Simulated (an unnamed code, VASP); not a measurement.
# The cost of calculations on CsGaH4

The system is a crystal of composition CsGaH4. A relaxation of cell and atoms at the r²SCAN+rVV10 level (6 atoms, 4×4×8 k mesh) took 21 min in VASP, with 1 MPI rank on an Intel Xeon.

Starting cell: 6 atoms, space group Cmmm, edges of 5.516, 5.516 and 3.336 Å, angles of 90°, 90° and 92.3°, 16.90 Å³ per atom. Relaxation of cell and atoms, run with VASP 6.6.1. Settings: plane waves to 550 eV with PAW (Cs_sv, Ga_d, H); a 4×4×8 k mesh; no spin polarisation. r²SCAN+rVV10 took 21 min with 1 MPI rank on an Intel Xeon. Result: relaxed volume 17.10 Å³/atom, gap 0.95 eV.

The time of r²SCAN+rVV10 includes a first relaxation with PBE, which took 3.7 min.

Starting cell: 6 atoms, space group P1, edges of 5.481, 5.547 and 3.314 Å, angles of 90.5°, 89.2° and 93.3°, 16.76 Å³ per atom. Relaxation of cell and atoms, computed with the unnamed code. Further output: fields on a grid. Settings: plane waves to 420 eV with PAW; a 4×4×6 k mesh; no spin polarisation; PBEsol. Result: relaxed volume 18.56 Å³/atom, gap 4.73 eV.

Each step of the r²SCAN+rVV10 run was launched with `mpirun -np 1 vasp_std > vasp.out`.

Times are wall-clock times, each measured once on a shared host, where other jobs can slow it. The unnamed code was a development build of December 2026. Gaps are read on the k mesh, which can miss the band edges. The results hold for the settings shown, and need not be converged.
